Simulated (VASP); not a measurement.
# Timings for NbC2: PBE and HSE06

The system is a crystal of composition NbC2. A run at the HSE06 level (3 atoms, 4×4×4 k mesh) took 4.5 min in VASP, with 1 MPI rank on an AMD EPYC (Zen 5).

Cell: 3 atoms, space group Fm-3m, edges of 3.249 Å, angles of 60°, 8.09 Å³ per atom. Single points, computed with VASP 6.6.1. Settings: no spin polarisation.
- PBE (plane waves to 600 eV with PAW (C, Nb_sv); 13×13×13 mesh; also fields on a grid): 82 s with 1 MPI rank on an AMD EPYC (Zen 3); no gap, pressure 143.5 GPa
- HSE06 (plane waves to 520 eV with PAW (C, Nb_sv); 4×4×4 mesh): 4.5 min with 1 MPI rank on an AMD EPYC (Zen 5); no gap, pressure 140.8 GPa

No cost ratio is given, since the runs differ in hardware and settings. The time of HSE06 includes a first step with PBE, which took 3.9 s.

Each step of the HSE06 run was launched with `mpirun -np 1 vasp_std > vasp.out`.

Times are wall-clock times, each measured once on a shared host, where other jobs can slow it. The 4×4×4 mesh is coarse, and a denser one would cost more. The results hold for the settings shown, and need not be converged.
